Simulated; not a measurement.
BH3SeOF2: results and run times by method

BH3SeOF2 has 8 atoms, and is taken here as neutral and with spin multiplicity 1. A run at the CCSD(T)/def2-TZVPP level (214 basis functions) finished in 88 s, on 8 threads of an Arm Neoverse V1. Every run below took under five minutes.

Neighbour distances: B–F 1.32 to 1.33 Å, B–O 1.35 Å, Se–H 1.47 Å, O–H 0.96 Å. No bond of normal length joins BHOF2 and H2Se, which come within 3.20 Å. The geometry need not be a minimum. Single points, computed with an electronic-structure code. Hardware for each run: 8 threads of an Arm Neoverse V1.

Method     Basis                       Energy (hartree)  Correlation energy (hartree)  HOMO–LUMO gap (eV)  Wall time  Notes
LDA        def2-TZVPP (214 functions)  −2697.91002       –                             –                   0.65 s
PBE-D4     def2-TZVPP (214 functions)  −2702.76014       –                             –                   1.0 s
B97M-V     def2-TZVPP (214 functions)  −2702.91002       –                             –                   3.8 s
r²SCAN-D4  def2-TZVPP (214 functions)  −2703.28682       –                             –                   1.9 s
HF         STO-3G (41 functions)       −2669.73118       –                             –                   0.15 s
B3LYP-D4   def2-TZVPP (214 functions)  −2703.48336       –                             –                   1.4 s
PBE0-D4    def2-TZVPP (214 functions)  −2702.84342       –                             7.33                1.4 s
ωB97M-V    def2-TZVPP (214 functions)  −2703.21371       –                             –                   3.7 s
B2PLYP     def2-TZVPP (214 functions)  −2702.87780       –                             –                   2.5 s      13 frozen orbitals
MP2        def2-QZVPP (407 functions)  −2701.89751       −1.49664                      –                   10 s       13 frozen orbitals
RPA@PBE    def2-TZVPP (214 functions)  −2701.97386       −1.69871                      –                   2.5 s      13 frozen orbitals
CCSD(T)    def2-TZVPP (214 functions)  −2701.51066       −1.17094                      –                   88 s       13 frozen orbitals

At the same numerical settings on the same kind of machine, B2PLYP/def2-TZVPP took about 2.5 times as long as PBE-D4/def2-TZVPP, RPA@PBE/def2-TZVPP about 2.5 times and CCSD(T)/def2-TZVPP about 88 times. No ratio to PBE-D4/def2-TZVPP is drawn for MP2/def2-QZVPP, since the runs differ in settings.

The CCSD(T)/def2-TZVPP run was launched with:
    dft run in.yaml --threads 8 --pin off --events-out ev --progress --plain --max-ram 19148MiB

Each time is the wall time of a single run on a shared host, where other jobs can slow it. The program was a development build of December 2026, and later builds may differ in speed. Unless noted, its times include a search for a lower state from other starts. The results hold for the settings shown, and need not be converged.
